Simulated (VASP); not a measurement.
# The cost of calculations on V8Si6C6

The system is an interface cell of composition V8Si6C6. A run at the r²SCAN+rVV10 level (20 atoms, 9×7×1 k mesh) needed 1.9 h in VASP, with 1 MPI rank on an AMD EPYC (Zen 5).

Cell: 20 atoms, edges of 3.097, 4.380 and 28.123 Å, angles of 90°. Single point with forces and stress, computed with VASP 6.6.1. Settings: plane waves to 520 eV with PAW (C, Si, V_sv); a 12×8×1 k mesh; no spin polarisation. PBE took 82 min with 1 MPI rank on an Intel Xeon (Emerald Rapids). Result: no gap, largest force 0.026 eV/Å.

Another structure of this composition: 20 atoms, edges of 3.078, 4.353 and 28.034 Å, angles of 90°. Single point with forces and stress, run with VASP 6.6.1. Settings: plane waves to 580 eV with PAW (C, Si, V_sv); a 9×7×1 k mesh; no spin polarisation. r²SCAN+rVV10 took 1.9 h with 1 MPI rank on an AMD EPYC (Zen 5). Result: no gap, largest force 0.093 eV/Å.

The time of r²SCAN+rVV10 includes a first step with PBE, which took 51 min.

Each step of the r²SCAN+rVV10 run was launched with `mpirun -np 1 vasp_std > vasp.out`.

Each time is the wall time of a single run on a host shared with other jobs, which makes it rough. The results hold for the settings shown, and need not be converged.
